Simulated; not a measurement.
# Timings for BPNH5ClF: PBE0 and B3LYP

BPNH5ClF has 10 atoms, and is taken here as neutral and with spin multiplicity 1. A geometry optimisation at the B3LYP-D4/def2-SVP level (103 basis functions) took 31 s, on 2 threads of an Intel Xeon Platinum 8375C (Ice Lake). Every run below took under five minutes.

Neighbour distances at the start include: B–Cl 1.78 Å, B–F 1.33 Å, B–N 1.39 Å, P–H 1.42 to 1.43 Å. No bond of normal length joins BNH2ClF and PH3, which come within 2.13 Å. Geometry optimisation, computed with an electronic-structure code. Settings: def2-SVP (103 functions). B3LYP-D4 took 31 s on 2 threads of an Intel Xeon Platinum 8375C (Ice Lake). Result: energy −983.80631 hartree, dipole 2.27 D.

Neighbour distances at the start include: B–Cl 1.83 Å, B–F 1.33 Å, B–N 1.39 Å, P–H 1.42 to 1.43 Å. No bond of normal length joins BNH2ClF and PH3, which come within 2.35 Å. Geometry optimisation, run with an electronic-structure code. Settings: 6-31G* (93 functions). PBE0-D4 took 91 s on 2 threads of an Intel Xeon Platinum 8259CL (Cascade Lake). Result: energy −983.62379 hartree, dipole 2.98 D.

The B3LYP-D4/def2-SVP run was launched with `dft run input.yaml --threads 2 --pin off --max-ram 3072MiB --backend cpu --events-out ev --progress --plain --runs-dir out`.

Each time is the wall time of a single run on a shared host, where other jobs can slow it. The program was a development build of December 2026, and later builds may differ in speed. Unless noted, its times include a search for a lower state from other starts. The results hold for the settings shown, and need not be converged.
